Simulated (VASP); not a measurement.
# The cost of calculations on K2AlH2OF5

The system is a periodic cell of composition K2AlH2OF5. A run at the r²SCAN level (22 atoms, 4×3×4 k mesh) finished in 39 min in VASP, with 1 MPI rank on an Intel Xeon Platinum 8375C (Ice Lake).

Cell: 22 atoms, edges of 6.133, 7.475 and 6.142 Å, angles of 90°, 97.2° and 90°, 12.70 Å³ per atom. Single points with forces, stress and field gradients, computed with VASP 6.6.1. Settings: plane waves to 520 eV with PAW (Al, F, H, K_sv, O); a 4×3×4 k mesh; no spin polarisation.

| Method | Gap (eV) | Pressure (GPa) | Largest force (eV/Å) | Wall time | Hardware |
| --- | --- | --- | --- | --- | --- |
| PBEsol | 5.97 | −0.6 | 0.333 | 36 min | 1 MPI rank, AMD EPYC 7R13 (Zen 3) |
| r²SCAN | 6.86 | −1.8 | 0.443 | 39 min | 1 MPI rank, Intel Xeon Platinum 8375C (Ice Lake) |

No cost ratio is given, since the runs differ in hardware. The gap is 0.89 eV wider with r²SCAN than with PBEsol. The time of r²SCAN includes a first step with PBE, which took 9.3 min.

Each step of the r²SCAN run was launched with `mpirun -np 1 vasp_std > vasp.out`.

Times are wall-clock times, each measured once on a shared host, where other jobs can slow it. Gaps are read on the k mesh, which can miss the band edges. Results belong to these settings; their convergence is not shown here.
